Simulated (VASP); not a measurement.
The cost of calculations on PdCO3

The system is a crystal of composition PdCO3. A run at the r²SCAN level (10 atoms, 5×5×5 k mesh) needed 2.1 min in VASP, with 1 MPI rank on an Intel Xeon 6975P-C (Granite Rapids). Every run below took under five minutes.

Cell: 10 atoms, space group R-3c, edges of 4.542, 4.542 and 5.563 Å, angles of 65.9°, 114.1° and 120°, 8.77 Å³ per atom. Single points with forces and stress, computed with VASP 6.6.1. Settings: plane waves to 520 eV with PAW (C, O, Pd); a 5×5×5 k mesh; no spin polarisation. Each one ran with 1 MPI rank on an Intel Xeon 6975P-C (Granite Rapids).

Method  Gap (eV)  Pressure (GPa)  Largest force (eV/Å)  Wall time  Notes
revPBE  none      51.2            1.332                 46 s       also fields on a grid
r²SCAN  none      41.3            0.935                 2.1 min

No ratio is drawn from the two times, since the runs differ in settings. The forces show that the atoms are well away from equilibrium. The time of r²SCAN includes a first step with PBE, which took 29 s.

Each step of the r²SCAN run was launched with:
    mpirun -np 1 vasp_std > vasp.out

Times are wall-clock times, each measured once on a shared host, where other jobs can slow it. Results belong to these settings; their convergence is not shown here.
